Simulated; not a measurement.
# YRh2Si2 at 3 levels of theory: results, times and hardware

The system is a crystal of composition YRh2Si2. A relaxation of cell and atoms at the r²SCAN level (5 atoms, 12×12×12 k mesh) took 3.8 min, on 1 thread of an Intel Xeon Platinum 8259CL (Cascade Lake).

Starting cell: 5 atoms, space group I4/mmm, edges of 5.721 Å, angles of 138.7°, 138.7° and 59.8°, 16.12 Å³ per atom. Relaxations of cell and atoms, computed with an electronic-structure code. Settings: no spin polarisation.
- PBE (plane waves to 420 eV with PAW; 6×6×6 mesh): 31 s on 1 thread of an Intel Xeon Platinum 8259CL (Cascade Lake); relaxed volume 16.49 Å³/atom, no gap
- PBEsol (plane waves to 420 eV with PAW; 12×12×12 mesh): 2.5 min on 1 thread of an Arm Neoverse V1; relaxed volume 15.97 Å³/atom, no gap
- r²SCAN (plane waves to 500 eV with PAW; 12×12×12 mesh): 3.8 min on 1 thread of an Intel Xeon Platinum 8259CL (Cascade Lake); relaxed volume 16.25 Å³/atom, no gap

No ratio to PBE is drawn for r²SCAN, since the runs differ in settings.

The r²SCAN run was launched with `dft run input.yaml --threads 1 --pin off --max-ram 2560MiB --backend cpu --events-out ev --progress --plain --runs-dir out`.

Times are wall-clock times, each measured once on a host shared with other jobs, which makes it rough. The program was a development build of December 2026, and later builds may differ in speed. Results belong to these settings; their convergence is not shown here.
